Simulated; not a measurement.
Timings for C2H5N: PBE, CCSD(T) and more

C2H5N has 8 atoms, and is taken here as neutral and with spin multiplicity 1. A run at the CCSD(T)/def2-TZVPP level (163 basis functions) needed 17 s, on 2 threads of an Arm Neoverse V2. Every run below took under a minute.

Neighbour distances: C–N 1.38 Å, C–C 1.33 Å, N–H 1.01 Å, C–H 1.08 to 1.09 Å. Single points, run with an electronic-structure code. Settings: def2-TZVPP (163 functions). Hardware for each run: 2 threads of an Arm Neoverse V2.

Method     Energy (hartree)  Correlation energy (hartree)  HOMO–LUMO gap (eV)  Wall time  Notes
PBE-D4     −133.83067        –                             –                   1.1 s
r²SCAN-D4  −133.92129        –                             –                   2.3 s
B3LYP-D4   −134.01654        –                             –                   1.4 s
PBE0-D4    −133.84256        –                             7.02                1.4 s
ωB97M-V    −133.93558        –                             –                   4.3 s
CCSD(T)    −133.71845        −0.59346                      –                   17 s       3 frozen orbitals

With matching settings and hardware, r²SCAN-D4 took about 2.1 times as long as PBE-D4, ωB97M-V about 3.9 times and CCSD(T) about 15 times.

Neighbour distances at the start: C–N 1.39 Å, C–C 1.35 Å, N–H 1.02 Å, C–H 1.10 Å. Geometry optimisations, computed with an electronic-structure code.

Method     Basis                       Energy (hartree)  Dipole (D)  Wall time  Hardware
PBE-D4     def2-SVP (67 functions)     −133.67587        1.86        7.2 s      2 threads, Arm Neoverse N1
r²SCAN-D4  def2-TZVPP (163 functions)  −133.92132        1.67        11 s       4 threads, Arm Neoverse V2
B3LYP-D4   def2-TZVPP (163 functions)  −134.01659        1.61        7.6 s      4 threads, Arm Neoverse V2

No ratio to PBE-D4/def2-SVP is drawn for r²SCAN-D4/def2-TZVPP or B3LYP-D4/def2-TZVPP, since the runs differ in hardware and settings.

The CCSD(T)/def2-TZVPP run was launched with:
    dft run in.yaml --threads 2 --pin off --events-out ev --progress --plain --max-ram 4352MiB

Times are wall-clock times, each measured once on a shared host, where other jobs can slow it. The times of the program are those of a development build of December 2026. Unless noted, its times include a search for a lower state from other starts. Results belong to these settings; their convergence is not shown here.
